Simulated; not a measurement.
# What PBE and CCSD(T) cost for CSi5

CSi5 has 6 atoms, and is taken here as neutral and with spin multiplicity 1. A run at the CCSD(T)/def2-TZVPP level (241 basis functions) finished in 27 s, on 4 threads of an Intel Xeon 6975P-C (Granite Rapids), building on an earlier run.

Neighbour distances: Si–Si 2.28 to 2.54 Å, Si–C 1.69 to 1.70 Å. Single points, run with an electronic-structure code. Settings: no search from other starts; started from an earlier run. Hardware for each run: 4 threads of an Intel Xeon 6975P-C (Granite Rapids).
- PBE-D4 (def2-TZVP, 216 functions; also forces): 1.8 s; energy −1484.73601 hartree, HOMO–LUMO gap 1.57 eV, dipole 1.08 D
- B97M-V (def2-TZVP, 216 functions): 4.2 s; energy −1485.12714 hartree, HOMO–LUMO gap 1.84 eV
- r²SCAN-D4 (def2-TZVP, 216 functions): 2.9 s; energy −1485.33122 hartree, HOMO–LUMO gap 1.75 eV
- BHLYP-D4 (def2-TZVP, 216 functions): 2.3 s; energy −1485.45046 hartree, HOMO–LUMO gap 4.48 eV
- PBE0-D4 (def2-TZVP, 216 functions): 2.2 s; energy −1484.83941 hartree, HOMO–LUMO gap 3.00 eV
- CCSD(T) (def2-TZVPP, 241 functions; 26 frozen orbitals): 27 s; energy −1483.15707 hartree, correlation energy −0.77075 hartree

No ratio to PBE-D4/def2-TZVP is drawn for the higher levels, since the runs differ in settings.

The CCSD(T)/def2-TZVPP run was launched with `dft run in.yaml --threads 4 --pin off --events-out ev --progress --plain --max-ram 4787MiB`.

Each time is the wall time of a single run on a shared host, where other jobs can slow it. The program was a development build of December 2026, and later builds may differ in speed. The results hold for the settings shown, and need not be converged.
